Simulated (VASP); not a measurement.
# What PBEsol and r²SCAN cost for Ca3Mg

The system is a crystal of composition Ca3Mg. A relaxation of cell and atoms at the r²SCAN level (4 atoms, 8×8×2 k mesh) finished in 13 min in VASP, with 1 MPI rank on an Intel Xeon.

Starting cell: 4 atoms, space group P-6m2, edges of 3.816, 3.816 and 11.980 Å, angles of 90°, 90° and 120°, 37.76 Å³ per atom. Relaxations of cell and atoms, computed with VASP 6.6.1. Settings: no spin polarisation.

| Method | Basis | k mesh | Relaxed volume (Å³/atom) | Gap (eV) | Wall time | Hardware |
| --- | --- | --- | --- | --- | --- | --- |
| PBEsol | PAW (Ca_sv, Mg), 600 eV | 7×7×2 | 36.46 | none | 1.7 min | 1 MPI rank, AMD EPYC 9R45 (Zen 5) |
| r²SCAN | PAW (Ca_sv, Mg), 660 eV | 8×8×2 | 38.42 | none | 13 min | 1 MPI rank, Intel Xeon |

No cost ratio is given, since the runs differ in hardware and settings. The time of r²SCAN includes a first relaxation with PBE, which took 4.1 min.

Each step of the r²SCAN run was launched with `mpirun -np 1 vasp_std > vasp.out`.

Times are wall-clock times, each measured once on a shared host, where other jobs can slow it. The results hold for the settings shown, and need not be converged.
